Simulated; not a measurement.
AlSiH4O at 6 levels of theory: results, times and hardware

AlSiH4O has 7 atoms, and is taken here with a charge of −1 and with spin multiplicity 1. A run at the CCSD(T)/def2-TZVPPD level (204 basis functions) finished in 47 s, on 2 threads of an Arm Neoverse V2.

Neighbour distances include: Al–Si 2.41 Å, Si–O 1.98 Å, Al–O 1.92 Å, Si–H 1.54 Å. Single points, run with an electronic-structure code. Settings: def2-TZVPPD (204 functions). Each one ran with 2 threads of an Arm Neoverse V2.

Method     Energy (hartree)  Correlation energy (hartree)  HOMO–LUMO gap (eV)  Wall time  Notes
PBE-D4     −609.27392        –                             –                   2.6 s
r²SCAN-D4  −609.54583        –                             –                   5.5 s
B3LYP-D4   −609.69693        –                             –                   4.1 s
PBE0-D4    −609.32102        –                             3.60                3.3 s
ωB97M-V    −609.56771        –                             –                   12 s
CCSD(T)    −608.62444        −0.52714                      –                   47 s       11 frozen orbitals

At the same numerical settings on the same kind of machine, r²SCAN-D4 took about 2.2 times as long as PBE-D4, ωB97M-V about 4.7 times and CCSD(T) about 18 times.

The CCSD(T) run was launched with:
    dft run in.yaml --threads 2 --pin off --events-out ev --progress --plain --max-ram 4352MiB

Each time is the wall time of a single run on a shared host, where other jobs can slow it. The times of the program are those of a development build of December 2026. Unless noted, its times include a search for a lower state from other starts. The results hold for the settings shown, and need not be converged.
